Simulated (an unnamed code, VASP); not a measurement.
# Cs2LiBr3: results and run times by method

The system is a crystal of composition Cs2LiBr3. A relaxation of cell and atoms at the r²SCAN+rVV10 level (6 atoms, 6×6×2 k mesh) took 6.0 min in the unnamed code, on 2 threads of an Intel Xeon at 2.5 GHz (Skylake/Cascade Lake).

Starting cell: 6 atoms, space group Pmm2, edges of 4.293, 4.547 and 12.089 Å, angles of 90°, 39.34 Å³ per atom. Relaxation of cell and atoms, computed with the unnamed code. Settings: plane waves to 500 eV with PAW; a 6×6×2 k mesh; no spin polarisation. r²SCAN+rVV10 took 6.0 min on 2 threads of an Intel Xeon at 2.5 GHz (Skylake/Cascade Lake). Result: relaxed volume 39.58 Å³/atom, gap 4.33 eV.

The cell is the same as at the start above. Single point with forces and stress, run with VASP 6.6.1. Settings: plane waves to 750 eV with PAW (Br, Cs_sv, Li_sv); a 4×6×2 k mesh; no spin polarisation; PBEsol with 1 MPI rank on an AMD EPYC (Zen 5). Result: gap 3.83 eV, pressure 0.0 GPa.

The r²SCAN+rVV10 run was launched with `dft run input.yaml --threads 2 --pin off --max-ram 2211MiB --backend cpu --events-out ev --progress --plain --runs-dir out`.

Each time is the wall time of a single run on a shared host, where other jobs can slow it. The unnamed code was a development build of December 2026, and later builds may differ in speed. Gaps are read on the k mesh, which can miss the band edges. The results hold for the settings shown, and need not be converged.
